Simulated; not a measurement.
# What HF and r²SCAN cost for CH3Al

CH3Al has 5 atoms, and is taken here with a charge of −1 and with spin multiplicity 2. A run at the r²SCAN-D4/def2-SVPD level (68 basis functions) needed 1.1 s, on 2 threads of an Intel Xeon Platinum 8488C (Sapphire Rapids). Every run below took under ten seconds.

Neighbour distances: Al–C 1.92 Å, C–H 1.12 Å. No bond of normal length joins CH2Al and H, which come within 2.00 Å. Single points, computed with an electronic-structure code. Settings: unrestricted. Hardware for each run: 2 threads of an Intel Xeon Platinum 8488C (Sapphire Rapids).
- r²SCAN-D4 (def2-SVPD, 68 functions; no search from other starts): 1.1 s; energy −282.07659 hartree
- HF (STO-3G, 17 functions): 0.14 s; energy −277.71649 hartree

No ratio is drawn from the two times, since the runs differ in settings.

The r²SCAN-D4/def2-SVPD run was launched with `dft run input.yaml --threads 2 --pin off --max-ram 4350MiB --events-out events.jsonl --progress --plain --runs-dir runs`.

Each time is the wall time of a single run on a shared host, where other jobs can slow it. The program was a development build of December 2026, and later builds may differ in speed. Unless noted, its times include a search for a lower state from other starts. Results belong to these settings; their convergence is not shown here.
